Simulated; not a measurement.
# How long does CCSD(T) take for C4H9ClO2Si?

C4H9ClO2Si (SMILES Cl[SiH]1OCCCCO1) has 17 atoms, and is taken here as neutral and with spin multiplicity 1. A run at the CCSD(T)/def2-SVP level (165 basis functions) took 61 s, on 4 threads of an Arm Neoverse V2. Every run below took under five minutes.

Neighbour distances include: Si–Cl 2.07 Å, Si–O 1.65 Å, C–O 1.42 Å, C–C 1.53 to 1.54 Å. Single points, run with an electronic-structure code. Each run used 4 threads of an Arm Neoverse V2.

| Method | Basis | Energy (hartree) | Correlation energy (hartree) | Wall time | Notes |
| --- | --- | --- | --- | --- | --- |
| MP2 | def2-TZVPP (396 functions) | −1056.61837 | −1.45074 | 14 s | 16 frozen orbitals |
| CCSD(T) | def2-SVP (165 functions) | −1055.79452 | −1.25211 | 61 s | 16 frozen orbitals |

No cost ratio is given, since the runs differ in settings.

Another geometry was used too. Neighbour distances include: Si–Cl 1.98 Å, Si–O 1.62 Å, C–O 1.40 Å, C–C 1.53 Å. Single point, computed with an electronic-structure code. Settings: def2-SVP (165 functions); no search from other starts. r²SCAN-D4 took 2.5 s on 4 threads of an Arm Neoverse V2. Result: energy −1057.41783 hartree.

The CCSD(T)/def2-SVP run was launched with `dft run input.yaml --threads 4 --pin off --max-ram 7830MiB --events-out events.jsonl --progress --plain --runs-dir runs`.

Times are wall-clock times, each measured once on a shared host, where other jobs can slow it. The program was a development build of December 2026, and later builds may differ in speed. Unless noted, its times include a search for a lower state from other starts. The results hold for the settings shown, and need not be converged.
